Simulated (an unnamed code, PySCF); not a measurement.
# Timings for C2H11PSSi2: r²SCAN and more

C2H11PSSi2 (SMILES CC([SiH3])S[SiH2]P) has 17 atoms, and is taken here as neutral and with spin multiplicity 1.

Neighbour distances include: Si–S 2.14 Å, Si–P 2.24 Å, C–S 1.84 Å, Si–C 1.91 Å. Single points, computed with the unnamed code. Each run used 4 threads of an Arm Neoverse V1.

| Method | Basis | Energy (hartree) | Wall time | Notes |
| --- | --- | --- | --- | --- |
| r²SCAN-D4 | def2-SVP (155 functions) | −1400.74711 | 2.4 s | no search from other starts |
| HF | STO-3G (57 functions) | −1382.55813 | 0.22 s |  |

No ratio is drawn from the two times, since the runs differ in settings.

Neighbour distances include: Si–S 2.14 Å, Si–P 2.24 Å, C–S 1.84 Å, Si–C 1.91 Å. NMR calculation with field gradients, computed with PySCF 2.14.0 (with in-house routines). Settings: pcSseg-1 (185 functions); density fitting; PBE0. Result: mean C shielding 162.7 ppm, mean H shielding 28.86 ppm, HOMO–LUMO gap 6.72 eV.

The r²SCAN-D4/def2-SVP run was launched with `dft run input.yaml --threads 4 --pin off --max-ram 7830MiB --events-out events.jsonl --progress --plain --runs-dir runs`.

Each time is the wall time of a single run on a shared host, where other jobs can slow it. The times of the unnamed code are those of a development build of December 2026. Unless noted, its times include a search for a lower state from other starts. The results hold for the settings shown, and need not be converged.
